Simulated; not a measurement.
# Timings for CH8GaSbSi: HF and r²SCAN

CH8GaSbSi has 12 atoms, and is taken here as neutral and with spin multiplicity 1. A run at the r²SCAN-D4/def2-SVP level (130 basis functions) finished in 3.0 s, on 2 threads of an Intel Xeon Platinum 8259CL (Cascade Lake). Every run below took under ten seconds.

Neighbour distances include: Ga–Sb 3.22 Å, Si–Sb 2.54 Å, Si–C 1.90 Å, Sb–H 1.69 to 1.72 Å. No bond of normal length joins CH7GaSbSi and H, which come within 2.01 Å. Single points, run with an electronic-structure code. Each run used 2 threads of an Intel Xeon Platinum 8259CL (Cascade Lake).

| Method | Basis | Energy (hartree) | Wall time | Notes |
| --- | --- | --- | --- | --- |
| r²SCAN-D4 | def2-SVP (130 functions) | −2497.12071 | 3.0 s | no search from other starts; core potential |
| HF | STO-3G (67 functions) | −8479.78791 | 4.8 s |  |

No cost ratio is given, since the runs differ in settings.

The r²SCAN-D4/def2-SVP run was launched with `dft run input.yaml --threads 2 --pin off --max-ram 4350MiB --events-out events.jsonl --progress --plain --runs-dir runs`.

Each time is the wall time of a single run on a shared host, where other jobs can slow it. The program was a development build of December 2026, and later builds may differ in speed. Unless noted, its times include a search for a lower state from other starts. The results hold for the settings shown, and need not be converged.
